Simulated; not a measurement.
Al2H4O2F2: results and run times by method

Al2H4O2F2 (SMILES [OH2+][AlH-]([F])[O+]=[AlH-][F]) has 10 atoms, and is taken here as neutral and with spin multiplicity 1. A run at the r²SCAN-D4/def2-SVP level (112 basis functions) needed 2.8 s, on 2 threads of an Arm Neoverse V1. Every run below took under ten seconds.

Neighbour distances: Al–F 1.66 Å, Al–O 1.66 to 1.92 Å, Al–H 1.50 to 1.51 Å, O–H 0.96 Å. Single points, run with an electronic-structure code. Each run used 2 threads of an Arm Neoverse V1.

Method     Basis                     Energy (hartree)  HOMO–LUMO gap (eV)  Wall time  Notes
r²SCAN-D4  def2-SVP (112 functions)  −837.04622        6.58                2.8 s      no search from other starts
HF         STO-3G (42 functions)     −824.29022        –                   0.20 s

No ratio is drawn from the two times, since the runs differ in settings.

The r²SCAN-D4/def2-SVP run was launched with:
    dft run input.yaml --threads 2 --pin off --max-ram 5220MiB --events-out events.jsonl --progress --plain --runs-dir runs

Times are wall-clock times, each measured once on a shared host, where other jobs can slow it. The program was a development build of December 2026, and later builds may differ in speed. Unless noted, its times include a search for a lower state from other starts. The results hold for the settings shown, and need not be converged.
